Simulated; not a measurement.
C3H2FSn: results and run times by method

C3H2FSn has 7 atoms, and is taken here with a charge of +1 and with spin multiplicity 1. A run at the r²SCAN-D4/def2-SVP level (92 basis functions) took 2.4 s, on 1 thread of an Arm Neoverse V1. Every run below took under ten seconds.

Neighbour distances: Sn–C 2.42 Å, C–C 1.37 to 1.51 Å, F–H 0.95 Å, C–H 1.07 Å. No bond of normal length joins C3HSn and HF, which come within 2.67 Å. Single points, computed with an electronic-structure code. Each one ran with 1 thread of an Arm Neoverse V1.

Method     Basis                    Energy (hartree)  Wall time  Notes
r²SCAN-D4  def2-SVP (92 functions)  −429.03367        2.4 s      no search from other starts; core potential
HF         STO-3G (49 functions)    −6174.28230       0.68 s

No cost ratio is given, since the runs differ in settings.

The r²SCAN-D4/def2-SVP run was launched with:
    dft run input.yaml --threads 1 --pin off --max-ram 2610MiB --events-out events.jsonl --progress --plain --runs-dir runs

Times are wall-clock times, each measured once on a shared host, where other jobs can slow it. The program was a development build of December 2026, and later builds may differ in speed. Unless noted, its times include a search for a lower state from other starts. The results hold for the settings shown, and need not be converged.
